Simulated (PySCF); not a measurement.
BeHCl2: results and run times by method

BeHCl2 has 4 atoms, and is taken here with a charge of +1 and with spin multiplicity 1. An NMR calculation at the PBE0/aug-pcSseg-2 level (171 basis functions) took 9.5 s in PySCF, on 1 thread of an Arm Neoverse V1.

Neighbour distances: Be–Cl 1.76 to 2.00 Å, Cl–H 1.31 Å. TDDFT calculation with polarisability, run with PySCF 2.14.0 (with in-house routines). Settings: def2-SVPD (74 functions); density fitting. CAM-B3LYP (6 singlets and 2 triplets) took 2.6 s on 1 thread of an Arm Neoverse V1. Result: lowest singlet excitation 6.42 eV, HOMO–LUMO gap 9.87 eV.

The geometry is the same as above. NMR calculation with field gradients, computed with PySCF 2.14.0 (with in-house routines). Settings: aug-pcSseg-2 (171 functions); density fitting. PBE0 took 9.5 s on 1 thread of an Arm Neoverse V1. Result: mean H shielding 25.77 ppm, HOMO–LUMO gap 7.32 eV.

Times are wall-clock times, each measured once on a host shared with other jobs, which makes it rough. Results belong to these settings; their convergence is not shown here.
